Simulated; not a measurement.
# Timings for C2H10BNSi: LDA, CCSD(T) and more

C2H10BNSi (SMILES CB[SiH](C)N) has 15 atoms, and is taken here as neutral and with spin multiplicity 1. A run at the CCSD(T)/def2-TZVPP level (306 basis functions) needed 18 min, on 4 threads of an Arm Neoverse V2.

Neighbour distances include: Si–N 1.73 Å, Si–C 1.87 Å, B–Si 2.02 Å, B–C 1.55 Å. Single points, run with an electronic-structure code. Hardware for each run: 4 threads of an Arm Neoverse V2.

| Method | Basis | Energy (hartree) | Correlation energy (hartree) | HOMO–LUMO gap (eV) | Dipole (D) | Wall time | Notes |
| --- | --- | --- | --- | --- | --- | --- | --- |
| LDA | def2-TZVPP (306 functions) | −448.71556 | – | 2.90 | – | 2.2 s |  |
| BLYP-D4 | def2-TZVPP (306 functions) | −451.34227 | – | 3.12 | – | 3.8 s |  |
| B97M-V | def2-TZVPP (306 functions) | −451.34835 | – | 3.66 | – | 14 s |  |
| r²SCAN-D4 | def2-TZVPP (306 functions) | −451.28898 | – | 3.66 | 0.13 | 7.0 s | also forces |
| HSE06-D4 | def2-TZVPP (306 functions) | −451.07992 | – | 4.59 | – | 4.5 s |  |
| PBE0-D4 | def2-TZVPP (306 functions) | −451.09767 | – | 5.37 | – | 4.4 s |  |
| r²SCANh-D4 | def2-TZVPP (306 functions) | −451.28254 | – | 4.50 | – | 7.0 s |  |
| B2PLYP | def2-TZVPP (306 functions) | −451.14085 | – | – | – | 8.5 s | 9 frozen orbitals |
| MP2 | def2-QZVPP (598 functions) | −450.58654 | −0.84886 | – | – | 40 s | 9 frozen orbitals |
| RPA@PBE | def2-TZVPP (306 functions) | −451.05316 | −1.38580 | – | – | 11 s | 9 frozen orbitals |
| CCSD(T) | def2-TZVPP (306 functions) | −450.61092 | −0.89031 | – | – | 18 min | 9 frozen orbitals |

On like hardware and at like settings, B2PLYP/def2-TZVPP took about 3.8 times as long as LDA/def2-TZVPP, RPA@PBE/def2-TZVPP about 5.0 times and CCSD(T)/def2-TZVPP about 490 times. No ratio to LDA/def2-TZVPP is drawn for r²SCAN-D4/def2-TZVPP or MP2/def2-QZVPP, since the runs differ in settings.

The CCSD(T)/def2-TZVPP run was launched with `dft run in.yaml --threads 4 --pin off --events-out ev --progress --plain --max-ram 10444MiB`.

Each time is the wall time of a single run on a shared host, where other jobs can slow it. The times of the program are those of a development build of December 2026. Unless noted, its times include a search for a lower state from other starts. The results hold for the settings shown, and need not be converged.
